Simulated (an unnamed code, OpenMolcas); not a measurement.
# C6H12O at 2 levels of theory: results, times and hardware

C6H12O (SMILES CCCCC(C)=O) has 19 atoms, and is taken here as neutral and with spin multiplicity 3, which need not be its ground state. A run at the B3LYP-D4/def2-TZVP level (289 basis functions) needed 14 s in the unnamed code, on 4 threads of an Arm Neoverse V1.

Neighbour distances: C–O 1.20 Å, C–C 1.51 to 1.53 Å, C–H 1.09 Å. Single point, computed with OpenMolcas 26.06. Settings: ANO-RCC-VDZP (158 functions); unrestricted; DKH2; APF. Result: energy −310.93737 hartree, dipole 1.73 D.

Another geometry was used too. Neighbour distances: C–O 1.21 Å, C–C 1.51 to 1.53 Å, C–H 1.09 to 1.10 Å. Single point with forces, run with the unnamed code. Settings: def2-TZVP (289 functions); unrestricted. B3LYP-D4 took 14 s on 4 threads of an Arm Neoverse V1. Result: energy −311.10093 hartree, dipole 1.58 D.

The B3LYP-D4/def2-TZVP run was launched with `dft run input.yaml --threads 4 --pin off --max-ram 11264MiB --backend cpu --events-out ev --progress --plain --runs-dir out`.

Times are wall-clock times, each measured once on a host shared with other jobs, which makes it rough. The times of the unnamed code are those of a development build of December 2026. Unless noted, its times include a search for a lower state from other starts. Results belong to these settings; their convergence is not shown here.
